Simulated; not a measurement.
# What LDA and CCSD(T) cost for C2H8AlFSi

C2H8AlFSi has 13 atoms, and is taken here as neutral and with spin multiplicity 1. A run at the CCSD(T)/def2-TZVPP level (289 basis functions) needed 3.9 min, on 4 threads of an Arm Neoverse V2.

Neighbour distances include: Al–F 1.67 Å, Si–C 1.89 Å, C–C 1.35 Å, Si–H 1.48 to 1.49 Å. No bond of normal length joins AlH2F and C2H6Si, which come within 2.49 Å. Single points, run with an electronic-structure code. Each one ran with 4 threads of an Arm Neoverse V2.

| Method | Basis | Energy (hartree) | Correlation energy (hartree) | HOMO–LUMO gap (eV) | Dipole (D) | Wall time | Notes |
| --- | --- | --- | --- | --- | --- | --- | --- |
| LDA | def2-TZVPP (289 functions) | −709.27427 | – | 4.06 | – | 1.6 s |  |
| PBEsol-D4 | def2-TZVPP (289 functions) | −710.72396 | – | – | – | 2.1 s |  |
| B97M-V | def2-TZVPP (289 functions) | −712.75723 | – | 4.71 | – | 12 s |  |
| r²SCAN-D4 | def2-TZVPP (289 functions) | −712.77363 | – | 4.62 | 2.99 | 6.5 s | also forces |
| HSE06-D4 | def2-TZVPP (289 functions) | −712.46340 | – | 5.60 | – | 4.3 s |  |
| PBE0-D4 | def2-TZVPP (289 functions) | −712.48640 | – | 6.38 | – | 3.6 s |  |
| r²SCANh-D4 | def2-TZVPP (289 functions) | −712.76169 | – | 5.43 | – | 7.0 s |  |
| PBE-QIDH | def2-TZVPP (289 functions) | −712.28475 | – | – | – | 7.5 s | 13 frozen orbitals |
| MP2 | def2-QZVPP (551 functions) | −711.71047 | −0.86687 | – | – | 27 s | 13 frozen orbitals |
| RPA@PBE | def2-TZVPP (289 functions) | −712.13734 | −1.38753 | – | – | 6.0 s | 13 frozen orbitals |
| CCSD(T) | def2-TZVPP (289 functions) | −711.70938 | −0.89096 | – | – | 3.9 min | 13 frozen orbitals |

At the same numerical settings on the same kind of machine, PBE-QIDH/def2-TZVPP took about 4.7 times as long as LDA/def2-TZVPP, RPA@PBE/def2-TZVPP about 3.8 times and CCSD(T)/def2-TZVPP about 150 times. No ratio to LDA/def2-TZVPP is drawn for r²SCAN-D4/def2-TZVPP or MP2/def2-QZVPP, since the runs differ in settings.

The CCSD(T)/def2-TZVPP run was launched with `dft run in.yaml --threads 4 --pin off --events-out ev --progress --plain --max-ram 10444MiB`.

Times are wall-clock times, each measured once on a shared host, where other jobs can slow it. The times of the program are those of a development build of December 2026. Unless noted, its times include a search for a lower state from other starts. Results belong to these settings; their convergence is not shown here.
